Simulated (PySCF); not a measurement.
# What B97-D and PBE0 cost for C5H8O2

C5H8O2 (SMILES CC(=O)OC1CC1) has 15 atoms, and is taken here as neutral and with spin multiplicity 1. An NMR calculation at the PBE0/pcSseg-1 level (159 basis functions) needed 8.1 s in PySCF, on 1 thread of an AMD EPYC 9R45 (Zen 5).

Neighbour distances: C–O 1.20 to 1.41 Å, C–C 1.49 to 1.51 Å, C–H 1.08 to 1.09 Å. NMR calculations, computed with PySCF 2.14.0 (with in-house routines). Settings: density fitting. Each run used 1 thread of an AMD EPYC 9R45 (Zen 5).
- B97-D (IGLO-II, 202 functions): 16 s; mean C shielding 133.5 ppm, mean H shielding 30.55 ppm, HOMO–LUMO gap 5.66 eV
- PBE0 (pcSseg-1, 159 functions): 8.1 s; mean C shielding 134.5 ppm, mean H shielding 29.95 ppm, HOMO–LUMO gap 8.27 eV

No cost ratio is given, since the runs differ in settings.

Each time is the wall time of a single run on a host shared with other jobs, which makes it rough. Results belong to these settings; their convergence is not shown here.
